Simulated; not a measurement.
# Timings for Cs2Zr2Ru: PBE and r²SCAN

The system is a crystal of composition Cs2Zr2Ru. A run at the r²SCAN level (5 atoms, 6×6×4 k mesh) took 34 s, on 1 thread of an Arm Neoverse V2. Every run below took under a minute.

Starting cell: 5 atoms, space group P6/mmm, edges of 4.843, 4.843 and 12.229 Å, angles of 90°, 90° and 120°, 49.67 Å³ per atom. Relaxation of cell and atoms, computed with an electronic-structure code. Settings: plane waves to 420 eV with PAW; a 6×6×4 k mesh; no spin polarisation. PBE took 50 s on 1 thread of an Arm Neoverse V2. Result: relaxed volume 50.16 Å³/atom, no gap.

Another cell: 5 atoms, space group P6/mmm, edges of 4.839, 4.839 and 12.367 Å, angles of 90°, 90° and 120°, 50.16 Å³ per atom. Single point with forces and stress, run with an electronic-structure code. Settings: plane waves to 500 eV with PAW; a 6×6×4 k mesh; no spin polarisation. r²SCAN took 34 s on 1 thread of an Arm Neoverse V2. Result: no gap, pressure −0.3 GPa, largest force 0.079 eV/Å.

The r²SCAN run was launched with `dft run input.yaml --threads 1 --pin off --max-ram 2560MiB --backend cpu --events-out ev --progress --plain --runs-dir out`.

Each time is the wall time of a single run on a host shared with other jobs, which makes it rough. The program was a development build of December 2026, and later builds may differ in speed. Results belong to these settings; their convergence is not shown here.
